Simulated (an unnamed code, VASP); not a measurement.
# BeZn15O15 at 5 levels of theory: results, times and hardware

The system is a supercell of composition BeZn15O15 with a charge of +2 per cell. A run at the HSE06 level (31 atoms, 1×1×1 shifted k mesh) finished in 53 s in the unnamed code, on 8 threads of an Intel Xeon Platinum 8259CL (Cascade Lake).

Cell: 31 atoms, edges of 6.560, 6.560 and 10.588 Å, angles of 90°, 90° and 120°, 12.73 Å³ per atom. Single points with forces, computed with the unnamed code. Settings: no spin polarisation. Hardware for each run: 8 threads of an Intel Xeon Platinum 8259CL (Cascade Lake).
- LDA (plane waves to 420 eV with PAW (an earlier set); 1×1×1 shifted mesh): 4.0 s; gap 2.45 eV, largest force 0.448 eV/Å
- PBE (plane waves to 420 eV with PAW (an earlier set); 2×2×2 shifted mesh): 10 s; gap 1.55 eV, largest force 0.185 eV/Å
- r²SCAN (plane waves to 500 eV with PAW (an earlier set); 1×1×1 shifted mesh): 7.3 s; gap 2.76 eV, largest force 0.183 eV/Å
- HSE06 (plane waves to 420 eV with PAW (an earlier set); 1×1×1 shifted mesh): 53 s; gap 4.08 eV, largest force 0.261 eV/Å

At the same numerical settings on the same kind of machine, HSE06 took about 13 times as long as LDA. No ratio to LDA is drawn for r²SCAN, since the runs differ in settings. From LDA to HSE06 the gap goes from 2.45 to 4.08 eV. At one k point in this cell, the results of HSE06 may be off.

Cell: 31 atoms, edges of 6.560, 6.560 and 10.588 Å, angles of 90°, 90° and 120°, 12.73 Å³ per atom. Its atoms' positions may differ from those above. Single points with forces, stress and fields on a grid, run with VASP 6.6.1. Settings: plane waves to 520 eV with PAW (Be, O, Zn); a 1×1×1 k mesh; no spin polarisation.
- PBE: largest force 0.050 eV/Å
- PBE0 (PRECFOCK = Fast): largest force 0.223 eV/Å

The HSE06 run was launched with `dft run input.yaml --threads 8 --pin off --max-ram 19783MiB --backend cpu --events-out ev --progress --plain --runs-dir out`.

Each time is the wall time of a single run on a host shared with other jobs, which makes it rough. The unnamed code was a development build of December 2026, and later builds may differ in speed. Gaps lie between the cell's highest filled and lowest empty level on the k mesh. The 1×1×1 mesh is coarse, and a denser one would cost more. Results belong to these settings; their convergence is not shown here.
